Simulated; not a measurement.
# What PBE and HSE06 cost for Zn63AlS64

The system is a supercell of composition Zn63AlS64. A run at the HSE06 level (128 atoms, 1×1×1 shifted k mesh) finished in 4.5 min, on one NVIDIA H100 GPU and 4 threads of an AMD EPYC 7R13 (Zen 3), building on an earlier run. Every run below took under five minutes.

Cell: 128 atoms, edges of 15.397 Å, angles of 60°, 20.16 Å³ per atom. Single points with forces, run with an electronic-structure code. Settings: spin-polarised; total moment held. Each run used one NVIDIA H100 GPU and 4 threads of an AMD EPYC 7R13 (Zen 3).

| Method | Basis | k mesh | Gap (eV) | Largest force (eV/Å) | Net moment (μB) | Wall time | Notes |
| --- | --- | --- | --- | --- | --- | --- | --- |
| PBE | PAW (an earlier set), 420 eV | 2×2×2 shifted | none | 0.033 | 1.00 | 94 s | started from an earlier run; also populations, field gradients and analysis of states |
| r²SCAN | PAW (an earlier set), 500 eV | 1×1×1 shifted | 0.03 | 0.063 | 1.00 | 17 s |  |
| HSE06 | PAW (an earlier set), 420 eV | 1×1×1 shifted | – | 0.157 | – | 4.5 min | started from an earlier run; also populations, field gradients and analysis of states |

No ratio to PBE is drawn for r²SCAN or HSE06, since the runs differ in settings. At one k point in this cell, the results of HSE06 may be off.

Each time is the wall time of a single run on a shared host, where other jobs can slow it. Other jobs may have used the GPU too. The program was a development build of December 2026, and later builds may differ in speed. With spin, its times can include a search for a lower state. Gaps lie between the cell's highest filled and lowest empty level on the k mesh. Results belong to these settings; their convergence is not shown here.
